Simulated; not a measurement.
# C2Ge2 at 3 levels of theory: results, times and hardware

C2Ge2 has 4 atoms, and is taken here as neutral and with spin multiplicity 1. A run at the PBE0-D4/def2-TZVP level (158 basis functions) finished in 9.0 s, on 4 threads of an Arm Neoverse V1, building on an earlier run.

Neighbour distances: Ge–C 1.89 Å, C–C 1.26 Å. Single points, run with an electronic-structure code. Settings: def2-TZVP (158 functions); no search from other starts; started from an earlier run. Each one ran with 4 threads of an Arm Neoverse V1.
- PBE-D4: 5.5 s; energy −4229.39573 hartree
- r²SCAN-D4: 27 s; energy −4230.03671 hartree
- PBE0-D4: 9.0 s; energy −4229.48184 hartree, HOMO–LUMO gap 1.12 eV

No ratio to PBE-D4 is drawn for r²SCAN-D4 or PBE0-D4, because of a start from an earlier run.

The PBE0-D4 run was launched with `dft run in.yaml --threads 4 --pin off --events-out ev --progress --plain --max-ram 3916MiB`.

Times are wall-clock times, each measured once on a shared host, where other jobs can slow it. The program was a development build of December 2026, and later builds may differ in speed. Results belong to these settings; their convergence is not shown here.
